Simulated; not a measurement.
# The cost of calculations on AsS3

AsS3 has 4 atoms, and is taken here with a charge of −1 and with spin multiplicity 3, which need not be its ground state. A run at the PBE0-D4/def2-TZVPD level (192 basis functions) needed 20 s, on 4 threads of an Arm Neoverse V1.

Neighbour distances: As–S 2.03 to 2.57 Å, S–S 2.01 Å. Single points, computed with an electronic-structure code. Settings: def2-TZVPD (192 functions); unrestricted; no search from other starts. Each run used 4 threads of an Arm Neoverse V1.
- PBE-D4 (started from an earlier run): 9.5 s; energy −3429.73170 hartree
- r²SCAN-D4 (started from an earlier run): 13 s; energy −3430.47051 hartree
- PBE0-D4: 20 s; energy −3429.87451 hartree

No ratio to PBE-D4 is drawn for r²SCAN-D4 or PBE0-D4, because of different settings or a start from an earlier run. The highest filled level lies above zero in at least one run, where the extra charge is then held only by the finite basis.

The PBE0-D4 run was launched with `dft run in.yaml --threads 4 --pin off --events-out ev --progress --plain --max-ram 3916MiB`.

Each time is the wall time of a single run on a host shared with other jobs, which makes it rough. The program was a development build of December 2026, and later builds may differ in speed. Results belong to these settings; their convergence is not shown here.
